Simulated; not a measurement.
# How long does CCSD(T) take for BNH3?

BNH3 has 5 atoms, and is taken here with a charge of −1 and with spin multiplicity 1. A run at the CCSD(T)/def2-TZVPPD level (125 basis functions) took 4.9 s, on 2 threads of an AMD EPYC 7R13 (Zen 3). Every run below took under ten seconds.

Neighbour distances: B–N 1.26 Å, B–H 1.19 Å, H–H 0.77 Å. No bond of normal length joins BNH and H2, which come within 2.17 Å. Single points, computed with an electronic-structure code. Settings: def2-TZVPPD (125 functions). Each one ran with 2 threads of an AMD EPYC 7R13 (Zen 3).

| Method | Energy (hartree) | Correlation energy (hartree) | HOMO–LUMO gap (eV) | Wall time | Notes |
| --- | --- | --- | --- | --- | --- |
| PBE-D4 | −81.29424 | – | – | 0.90 s |  |
| r²SCAN-D4 | −81.35044 | – | – | 1.2 s |  |
| B3LYP-D4 | −81.42261 | – | – | 1.1 s |  |
| PBE0-D4 | −81.29337 | – | 4.85 | 0.80 s |  |
| ωB97M-V | −81.36201 | – | – | 2.1 s |  |
| CCSD(T) | −81.22893 | −0.38765 | – | 4.9 s | 2 frozen orbitals |

With matching settings and hardware, ωB97M-V took about 1.8 times as long as r²SCAN-D4, and CCSD(T) about 4.2 times. No ratio to r²SCAN-D4 is drawn for PBE0-D4, because of a very short run.

The CCSD(T) run was launched with `dft run in.yaml --threads 2 --pin off --events-out ev --progress --plain --max-ram 4352MiB`.

Each time is the wall time of a single run on a host shared with other jobs, which makes it rough. The program was a development build of December 2026, and later builds may differ in speed. Unless noted, its times include a search for a lower state from other starts. Results belong to these settings; their convergence is not shown here.
